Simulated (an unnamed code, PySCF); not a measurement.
The cost of calculations on GaSiH4SF

GaSiH4SF (SMILES [F][GaH][S][SiH3]) has 8 atoms, and is taken here as neutral and with spin multiplicity 1. A run at the CCSD(T)/def2-TZVPP level (219 basis functions) took 1.8 min in the unnamed code, on 4 threads of an Arm Neoverse V1.

Neighbour distances include: Ga–S 2.18 Å, Ga–F 1.76 Å, Si–S 2.15 Å, Ga–H 1.55 Å. Single points, run with the unnamed code. Hardware for each run: 4 threads of an Arm Neoverse V1.

Method      Basis                       Energy (hartree)  Correlation energy (hartree)  HOMO–LUMO gap (eV)  Dipole (D)  Wall time  Notes
BLYP-D4     def2-TZVPP (219 functions)  −2715.01796       –                             4.49                –           1.9 s
revPBE-D4   def2-TZVPP (219 functions)  −2714.65935       –                             4.66                –           1.9 s
B97M-V      def2-TZVPP (219 functions)  −2714.37446       –                             5.03                –           8.5 s
r²SCAN-D4   def2-TZVPP (219 functions)  −2714.85054       –                             5.12                1.02        4.9 s      also forces
HSE06-D4    def2-TZVPP (219 functions)  −2714.32694       –                             5.77                –           4.0 s
PBE0-D4     def2-TZVPP (219 functions)  −2714.34606       –                             6.53                –           3.2 s
r²SCAN0-D4  def2-TZVPP (219 functions)  −2714.80280       –                             6.88                –           6.0 s
B2PLYP      def2-TZVPP (219 functions)  −2714.28633       –                             –                   –           6.0 s      20 frozen orbitals
MP2         def2-QZVPP (406 functions)  −2712.79518       −1.07456                      –                   –           22 s       20 frozen orbitals
RPA@PBE     def2-TZVPP (219 functions)  −2712.84951       −1.27298                      –                   –           4.5 s      20 frozen orbitals
CCSD(T)     def2-TZVPP (219 functions)  −2712.49585       −0.84072                      –                   –           1.8 min    20 frozen orbitals

On like hardware and at like settings, B2PLYP/def2-TZVPP took about 3.2 times as long as BLYP-D4/def2-TZVPP, RPA@PBE/def2-TZVPP about 2.4 times and CCSD(T)/def2-TZVPP about 56 times. No ratio to BLYP-D4/def2-TZVPP is drawn for r²SCAN-D4/def2-TZVPP or MP2/def2-QZVPP, since the runs differ in settings.

Another geometry was used too. Neighbour distances include: Ga–S 2.21 Å, Ga–F 1.76 Å, Si–S 2.19 Å, Ga–H 1.54 Å. Single points with forces, computed with PySCF 2.14.0. Each one ran with 1 thread of an Intel Xeon at 2.7 GHz.

Method  Basis                     Energy (hartree)  Correlation energy (hartree)  HOMO–LUMO gap (eV)  Dipole (D)  Notes
BLYP    def2-SVP (102 functions)  −2714.37156       –                             4.49                0.77
HF      def2-SVP (102 functions)  −2711.03266       –                             12.09               0.78
PBE0    def2-SVP (102 functions)  −2713.72092       –                             6.56                0.68
MP2     pcseg-1 (97 functions)    −2711.72417       −0.48483                      –                   –           20 frozen orbitals

The CCSD(T)/def2-TZVPP run was launched with:
    dft run in.yaml --threads 4 --pin off --events-out ev --progress --plain --max-ram 10444MiB

Times are wall-clock times, each measured once on a host shared with other jobs, which makes it rough. The unnamed code was a development build of December 2026, and later builds may differ in speed. Unless noted, its times include a search for a lower state from other starts. The results hold for the settings shown, and need not be converged.
